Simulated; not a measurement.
# The cost of calculations on CH7Al2N

CH7Al2N (SMILES [CH3][Al]([NH2])[AlH2]) has 11 atoms, and is taken here as neutral and with spin multiplicity 1. A run at the CCSD(T)/def2-TZVPP level (244 basis functions) finished in 6.6 min, on 2 threads of an Arm Neoverse V2.

Neighbour distances include: Al–Al 2.60 Å, Al–N 1.78 Å, Al–C 1.96 Å, Al–H 1.60 Å. Single points, computed with an electronic-structure code. Each run used 2 threads of an Arm Neoverse V2.

| Method | Basis | Energy (hartree) | Correlation energy (hartree) | HOMO–LUMO gap (eV) | Dipole (D) | Wall time | Notes |
| --- | --- | --- | --- | --- | --- | --- | --- |
| LDA | def2-TZVPP (244 functions) | −579.02928 | – | 2.52 | – | 1.6 s |  |
| revPBE-D4 | def2-TZVPP (244 functions) | −581.88729 | – | 2.68 | – | 2.7 s |  |
| B97M-V | def2-TZVPP (244 functions) | −581.88569 | – | 2.85 | – | 11 s |  |
| r²SCAN-D4 | def2-TZVPP (244 functions) | −581.89227 | – | 3.02 | 1.66 | 6.5 s | also forces |
| CAM-B3LYP-D4 | def2-TZVPP (244 functions) | −581.97179 | – | 6.59 | – | 4.2 s |  |
| HSE06-D4 | def2-TZVPP (244 functions) | −581.64508 | – | 3.62 | – | 3.9 s |  |
| PBE0-D4 | def2-TZVPP (244 functions) | −581.66355 | – | 4.38 | – | 3.5 s |  |
| PBE-QIDH | def2-TZVPP (244 functions) | −581.46756 | – | – | – | 6.5 s | 12 frozen orbitals |
| MP2 | def2-QZVPP (464 functions) | −580.92056 | −0.59154 | – | – | 25 s | 12 frozen orbitals |
| RPA@PBE | def2-TZVPP (244 functions) | −581.24750 | −0.98500 | – | – | 7.0 s | 12 frozen orbitals |
| CCSD(T) | def2-TZVPP (244 functions) | −580.93396 | −0.62408 | – | – | 6.6 min | 12 frozen orbitals |

With matching settings and hardware, PBE-QIDH/def2-TZVPP took about 3.9 times as long as LDA/def2-TZVPP, RPA@PBE/def2-TZVPP about 4.2 times and CCSD(T)/def2-TZVPP about 240 times. No ratio to LDA/def2-TZVPP is drawn for r²SCAN-D4/def2-TZVPP or MP2/def2-QZVPP, since the runs differ in settings.

The CCSD(T)/def2-TZVPP run was launched with `dft run in.yaml --threads 2 --pin off --events-out ev --progress --plain --max-ram 4352MiB`.

Each time is the wall time of a single run on a host shared with other jobs, which makes it rough. The program was a development build of December 2026, and later builds may differ in speed. Unless noted, its times include a search for a lower state from other starts. Results belong to these settings; their convergence is not shown here.
